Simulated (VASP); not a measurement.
# The cost of calculations on K4Na2B2P4

The system is a disordered cell of composition K4Na2B2P4. A run at the r²SCAN level (12 atoms, 3×3×3 shifted k mesh) needed 8.0 min in VASP, with 1 MPI rank on an Intel Xeon 6975P-C (Granite Rapids).

Cell: 12 atoms, edges of 6.902, 6.414 and 8.458 Å, angles of 95.9°, 87.6° and 97.5°, 30.75 Å³ per atom. Single point with forces and stress, run with VASP 6.6.1. Settings: plane waves to 520 eV with PAW (B, K_sv, Na_pv, P); a 2×3×2 k mesh; no spin polarisation. PBEsol took 7.4 min with 1 MPI rank on an Intel Xeon 6975P-C (Granite Rapids). Result: no gap, pressure −0.1 GPa, largest force 6.688 eV/Å.

The forces show that the atoms are well away from equilibrium.

Another structure of this composition: 12 atoms, edges of 7.661, 7.262 and 6.835 Å, angles of 96.7°, 80.5° and 83.2°, 30.73 Å³ per atom. Single point with forces and stress, computed with VASP 6.6.1. Settings: plane waves to 460 eV with PAW (B, K_sv, Na_pv, P); a 3×3×3 shifted k mesh; no spin polarisation. r²SCAN took 8.0 min with 1 MPI rank on an Intel Xeon 6975P-C (Granite Rapids). Result: no gap, pressure −3.1 GPa, largest force 3.353 eV/Å.

The forces show that the atoms are well away from equilibrium. The time of r²SCAN includes a first step with PBE, which took 2.8 min.

Each step of the r²SCAN run was launched with `mpirun -np 1 vasp_std > vasp.out`.

Times are wall-clock times, each measured once on a host shared with other jobs, which makes it rough. The 2×3×2 mesh is coarse, and a denser one would cost more. The results hold for the settings shown, and need not be converged.
